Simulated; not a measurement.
# Timings for CH3Se: PBE, CCSD(T) and more

CH3Se has 5 atoms, and is taken here as neutral and with spin multiplicity 2. A run at the CCSD(T)/def2-TZVPP level (121 basis functions) took 31 s, on 2 threads of an Intel Xeon 6975P-C (Granite Rapids). Every run below took under a minute.

Neighbour distances: C–Se 1.78 Å, Se–H 1.50 to 1.57 Å. Single points, run with an electronic-structure code. Settings: def2-TZVPP (121 functions); unrestricted. Each run used 2 threads of an Intel Xeon 6975P-C (Granite Rapids).
- PBE-D4: 1.8 s; energy −2440.74939 hartree
- r²SCAN-D4: 3.9 s; energy −2441.12161 hartree
- B3LYP-D4: 2.8 s; energy −2441.19469 hartree
- PBE0-D4: 3.9 s; energy −2440.81643 hartree
- ωB97M-V: 11 s; energy −2440.97249 hartree
- CCSD(T) (10 frozen orbitals): 31 s; energy −2439.62521 hartree, correlation energy −0.49726 hartree

No ratio to PBE-D4 is drawn for the higher levels, because of different settings or searches for a lower state. ⟨S²⟩ of the unrestricted determinant reaches 1.24, against 0.75 for a pure spin state. The T1 diagnostic reaches 0.071, so coupled cluster is less dependable here than usual.

The CCSD(T) run was launched with `dft run in.yaml --threads 2 --pin off --events-out ev --progress --plain --max-ram 4352MiB`.

Times are wall-clock times, each measured once on a shared host, where other jobs can slow it. The times of the program are those of a development build of December 2026. Unless noted, its times include a search for a lower state from other starts. Results belong to these settings; their convergence is not shown here.
